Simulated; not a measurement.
The cost of calculations on SiNHOCl

SiNHOCl (SMILES Cl[SiH]1[N]O1) has 5 atoms, and is taken here as neutral and with spin multiplicity 2. A run at the CCSD(T)/def2-SVP level (69 basis functions) took 19 s, on 1 thread of an AMD EPYC (Zen 3). Every run below took under a minute.

Neighbour distances include: Si–Cl 2.03 Å, Si–O 1.69 Å, Si–N 1.75 Å, N–O 1.42 Å. Single points, computed with an electronic-structure code. Settings: unrestricted. Hardware for each run: 1 thread of an AMD EPYC (Zen 3).

Method   Basis                       Energy (hartree)  Correlation energy (hartree)  Wall time  Notes
MP2      def2-TZVPP (160 functions)  −879.07700        −0.70594                      13 s       12 frozen orbitals
CCSD(T)  def2-SVP (69 functions)     −878.52593        −0.59476                      19 s       12 frozen orbitals

No ratio is drawn from the two times, since the runs differ in settings.

Another geometry was used too. Neighbour distances include: Si–Cl 1.99 Å, Si–O 1.69 Å, Si–N 1.70 Å, N–O 1.38 Å. Single point, computed with an electronic-structure code. Settings: def2-SVP (69 functions); unrestricted; no search from other starts. r²SCAN-D4 took 6.0 s on 1 thread of an AMD EPYC (Zen 3). Result: energy −879.75878 hartree.

The CCSD(T)/def2-SVP run was launched with:
    dft run input.yaml --threads 1 --pin off --max-ram 2610MiB --events-out events.jsonl --progress --plain --runs-dir runs

Each time is the wall time of a single run on a host shared with other jobs, which makes it rough. The times of the program are those of a development build of December 2026. Unless noted, its times include a search for a lower state from other starts. Results belong to these settings; their convergence is not shown here.
